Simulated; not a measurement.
# The cost of calculations on GaBPH

GaBPH has 4 atoms, and is taken here as neutral and with spin multiplicity 3, which need not be its ground state. A run at the CCSDT(Q)/cc-pVDZ level (64 basis functions) took 3.3 min, on 1 thread of an Arm Neoverse V1. Every run below took under five minutes.

Neighbour distances: Ga–B 2.23 Å, B–P 1.71 Å, P–H 1.54 Å, B–H 1.42 Å. Single points, run with an electronic-structure code. Settings: cc-pVDZ (64 functions); unrestricted. Hardware for each run: 1 thread of an Arm Neoverse V1.

| Method | Energy (hartree) | Correlation energy (hartree) | Dipole (D) | Wall time | Notes |
| --- | --- | --- | --- | --- | --- |
| PBE | −2291.01088 | – | – | 9.0 s |  |
| revPBE | −2291.29533 | – | – | 9.0 s |  |
| r²SCAN | −2291.44086 | – | 1.70 | 21 s | also forces |
| HF | −2289.10484 | – | – | 9.0 s |  |
| B3LYP | −2291.56344 | – | – | 10 s |  |
| PBE0 | −2291.07695 | – | 1.60 | 11 s | also forces |
| r²SCANh | −2291.42642 | – | – | 17 s |  |
| B2PLYP | −2290.91304 | – | – | 16 s | 20 frozen orbitals |
| RPA@PBE | −2289.48707 | −0.43329 | – | 15 s | 20 frozen orbitals |
| CCSD(T) | −2289.37715 | −0.27230 | – | 2.6 s | 20 frozen orbitals; no search from other starts |
| CCSDT(Q) | −2289.38054 | −0.27570 | – | 3.3 min | 20 frozen orbitals |

No ratio to PBE is drawn for the higher levels, because of different settings or searches for a lower state. The T1 diagnostic reaches 0.055, so coupled cluster is less dependable here than usual.

The CCSDT(Q) run was launched with `dft run in.yaml --threads 1 --pin off --events-out ev --progress --plain --max-ram 2393MiB`.

Times are wall-clock times, each measured once on a shared host, where other jobs can slow it. The times of the program are those of a development build of December 2026. Unless noted, its times include a search for a lower state from other starts. The results hold for the settings shown, and need not be converged.
